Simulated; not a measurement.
# The cost of calculations on C4H5NO3S

C4H5NO3S (SMILES O=S(=O)(O)C1=CN=CC1) has 14 atoms, and is taken here as neutral and with spin multiplicity 1. A run at the r²SCAN-D4/def2-SVP level (155 basis functions) needed 2.1 s, on 4 threads of an Intel Xeon Platinum 8259CL (Cascade Lake). Every run below took under ten seconds.

Neighbour distances include: S–O 1.42 to 1.62 Å, C–S 1.75 Å, C–N 1.28 to 1.39 Å, C–C 1.34 to 1.49 Å. Single points, computed with an electronic-structure code. Each run used 4 threads of an Intel Xeon Platinum 8259CL (Cascade Lake).
- r²SCAN-D4 (def2-SVP, 155 functions; no search from other starts): 2.1 s; energy −833.23955 hartree
- HF (STO-3G, 54 functions): 0.36 s; energy −820.48552 hartree

No cost ratio is given, since the runs differ in settings.

The r²SCAN-D4/def2-SVP run was launched with `dft run input.yaml --threads 4 --pin off --max-ram 7830MiB --events-out events.jsonl --progress --plain --runs-dir runs`.

Each time is the wall time of a single run on a shared host, where other jobs can slow it. The times of the program are those of a development build of December 2026. Unless noted, its times include a search for a lower state from other starts. Results belong to these settings; their convergence is not shown here.
